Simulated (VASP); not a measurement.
# Fe2O2Cl2: results and run times by method

The system is a slab of composition Fe2O2Cl2. A run at the r²SCAN level (6 atoms, 5×6×1 shifted k mesh) took 33 min in VASP, with 1 MPI rank on an AMD EPYC (Zen 5).

Cell: 6 atoms, edges of 3.723, 3.298 and 20.084 Å, angles of 90°, 90° and 87.9°. Single point with forces, stress and populations, run with VASP 6.6.1. Settings: plane waves to 580 eV with PAW (Cl, Fe, O); a 5×6×1 shifted k mesh; spin-polarised. r²SCAN took 33 min with 1 MPI rank on an AMD EPYC (Zen 5). Result: gap 0.76 eV, largest force 3.541 eV/Å, net moment 10.00 μB.

The forces show that the atoms are well away from equilibrium. The time of r²SCAN includes a first step with PBE, which took 7.9 min.

Another structure of this composition: 6 atoms, edges of 3.300, 3.750 and 17.666 Å, angles of 90°. Single point with forces, stress and populations, computed with VASP 6.6.1. Settings: plane waves to 520 eV with PAW (Cl, Fe, O); a 20×18×1 k mesh; spin-polarised. PBE took 43 min with 1 MPI rank on an Intel Xeon. Result: no gap, largest force 1.092 eV/Å, net moment 7.61 μB.

The forces show that the atoms are well away from equilibrium.

Each step of the r²SCAN run was launched with `mpirun -np 1 vasp_std > vasp.out`.

Each time is the wall time of a single run on a host shared with other jobs, which makes it rough. Gaps lie between the cell's highest filled and lowest empty level on the k mesh. Results belong to these settings; their convergence is not shown here.
